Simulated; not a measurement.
Timings for Sn4Se3S: PBE, HSE06 and more

The system is a crystal of composition Sn4Se3S. A run at the HSE06 level (16 atoms, 2×2×4 k mesh) took 3.5 min, on 4 threads of an AMD EPYC 9R45 (Zen 5). Every run below took under five minutes.

Cell: 16 atoms, space group P2_1, edges of 11.413, 8.258 and 4.351 Å, angles of 90°, 25.63 Å³ per atom. Single points with bands on a path, computed with an electronic-structure code. Settings: no spin polarisation. Hardware for each run: 4 threads of an AMD EPYC 9R45 (Zen 5).

Method      Basis        k mesh  Gap (eV)  Pressure (GPa)  Largest force (eV/Å)  Wall time  Notes
PBE-D3(BJ)  PAW, 420 eV  2×2×4   0.78      0.0             0.043                 8.7 s      also forces and stress
r²SCAN      PAW, 500 eV  4×4×6   0.81      1.2             0.226                 54 s       also forces and stress
HSE06       PAW, 420 eV  2×2×4   1.12      –               –                     3.5 min

No ratio to PBE-D3(BJ) is drawn for r²SCAN or HSE06, since the runs differ in settings. From PBE-D3(BJ) to HSE06 the gap goes from 0.78 to 1.12 eV.

The HSE06 run was launched with:
    dft run input.yaml --threads 4 --pin off --max-ram 10240MiB --backend cpu --events-out ev --progress --plain --runs-dir out

Each time is the wall time of a single run on a host shared with other jobs, which makes it rough. The times of the program are those of a development build of December 2026. Gaps are read on the k mesh, which can miss the band edges. The results hold for the settings shown, and need not be converged.
